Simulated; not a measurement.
Au4Zn at 2 levels of theory: results, times and hardware

The system is a crystal of composition Au4Zn. A run at the r²SCAN level (5 atoms, 15×15×14 k mesh) needed 6.3 min, on 2 threads of an Intel Xeon at 2.5 GHz (Skylake/Cascade Lake). Every run below took under ten minutes.

Cell: 5 atoms, space group R-3m, edges of 2.977, 2.977 and 11.589 Å, angles of 82.6°, 82.6° and 60°, 17.60 Å³ per atom. Single points with forces, stress, Bader charges and fields on a grid, computed with an electronic-structure code. Settings: plane waves to 500 eV with PAW; a 15×15×14 k mesh; no spin polarisation. Each run used 2 threads of an Intel Xeon at 2.5 GHz (Skylake/Cascade Lake).

Method  Gap (eV)  Pressure (GPa)  Largest force (eV/Å)  Wall time
PBE     none      −1.5            0.011                 4.5 min
r²SCAN  none      −5.1            0.097                 6.3 min

No ratio is drawn from the two times, since the runs differ in settings.

The r²SCAN run was launched with:
    dft run input.yaml --threads 2 --pin off --max-ram 4096MiB --backend cpu --events-out ev --progress --plain --runs-dir out

Times are wall-clock times, each measured once on a shared host, where other jobs can slow it. The times of the program are those of a development build of December 2026. Results belong to these settings; their convergence is not shown here.
